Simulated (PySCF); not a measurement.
# The cost of calculations on C6H9NO2

C6H9NO2 (SMILES NC(=O)C1CC=COC1) has 18 atoms, and is taken here as neutral and with spin multiplicity 1. A TDDFT calculation at the PBE0/def2-SVPD level (258 basis functions) took 59 s in PySCF, on 1 thread of an Arm Neoverse V2.

Neighbour distances include: C–O 1.21 to 1.41 Å, C–N 1.35 Å, C–C 1.33 to 1.54 Å, N–H 1.00 to 1.01 Å. TDDFT calculations with polarisability, run with PySCF 2.14.0 (with in-house routines). Settings: def2-SVPD (258 functions); density fitting. Each run used 1 thread of an Arm Neoverse V2.

| Method | Lowest singlet excitation (eV) | HOMO–LUMO gap (eV) | Wall time | Notes |
| --- | --- | --- | --- | --- |
| PBE0 | 5.71 | 6.85 | 59 s | 6 singlets and 2 triplets |
| ωB97X | 5.82 | 11.14 | 69 s | 6 singlets |

No ratio is drawn from the two times, since the runs differ in settings.

Times are wall-clock times, each measured once on a host shared with other jobs, which makes it rough. Results belong to these settings; their convergence is not shown here.
